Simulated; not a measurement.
# Li2Nb4O11: results and run times by method

The system is a crystal of composition Li2Nb4O11. A run at the r²SCAN level (17 atoms, 7×7×3 k mesh) needed 73 s, on 1 thread of an AMD EPYC 9R14 (Zen 4). Every run below took under five minutes.

Cell: 17 atoms, space group C2/m, edges of 8.206, 8.206 and 9.931 Å, angles of 125.6°, 125.6° and 26.7°, 14.16 Å³ per atom. Single points with forces, stress, populations, fields on a grid and field gradients, computed with an electronic-structure code. Settings: a 7×7×3 k mesh; no spin polarisation. Each run used 1 thread of an AMD EPYC 9R14 (Zen 4).

| Method | Basis | Gap (eV) | Pressure (GPa) | Largest force (eV/Å) | Wall time |
| --- | --- | --- | --- | --- | --- |
| PBE | PAW, 420 eV | 2.63 | −4.4 | 1.012 | 39 s |
| r²SCAN | PAW, 500 eV | 3.03 | −7.9 | 1.458 | 73 s |

No cost ratio is given, since the runs differ in settings. The forces show that the atoms are well away from equilibrium.

The r²SCAN run was launched with `dft run input.yaml --threads 1 --pin off --max-ram 3072MiB --backend cpu --events-out ev --progress --plain --runs-dir out`.

Each time is the wall time of a single run on a host shared with other jobs, which makes it rough. The times of the program are those of a development build of December 2026. Gaps are read on the k mesh, which can miss the band edges. The results hold for the settings shown, and need not be converged.
